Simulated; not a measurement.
# Timings for Mg2Ga3AlO8: PBEsol and r²SCAN

The system is a periodic cell of composition Mg2Ga3AlO8. A run at the r²SCAN level (56 atoms, 1×1×1 shifted k mesh) took 4.0 s, on one NVIDIA H100 GPU and 4 threads of an AMD EPYC 7R13 (Zen 3). Every run below took under ten seconds.

Cell: 56 atoms, space group Cm, edges of 8.298 Å, angles of 90°, 10.20 Å³ per atom. Single point with forces, populations and analysis of states, computed with an electronic-structure code. Settings: plane waves to 500 eV with PAW; a 1×1×1 shifted k mesh; no spin polarisation; symmetry off. r²SCAN took 4.0 s on one NVIDIA H100 GPU and 4 threads of an AMD EPYC 7R13 (Zen 3). Result: gap 5.41 eV, largest force 0.076 eV/Å.

Starting cell: 56 atoms, space group P1, edges of 8.296 Å, angles of 90°, 10.20 Å³ per atom. Relaxation of the atoms and part of the cell, computed with an electronic-structure code. Further output: populations and fields on a grid. Settings: plane waves to 420 eV with PAW; a 1×1×1 shifted k mesh; no spin polarisation; symmetry off. PBEsol took 8.4 s on one NVIDIA H100 GPU and 4 threads of an AMD EPYC 7R13 (Zen 3). Result: relaxed volume 10.20 Å³/atom, gap 4.65 eV.

The r²SCAN run was launched with `dft run in.yaml --threads 4 --pin off --max-ram 42750MiB --runs-dir r --events-out ev --progress --plain --backend cuda --devices 0, --max-vram 37GiB`.

Each time is the wall time of a single run on a host shared with other jobs, which makes it rough. Other jobs may have used the GPU too. The times of the program are those of a development build of December 2026. Gaps are read on the k mesh, which can miss the band edges. The 1×1×1 mesh is coarse, and a denser one would cost more. Results belong to these settings; their convergence is not shown here.
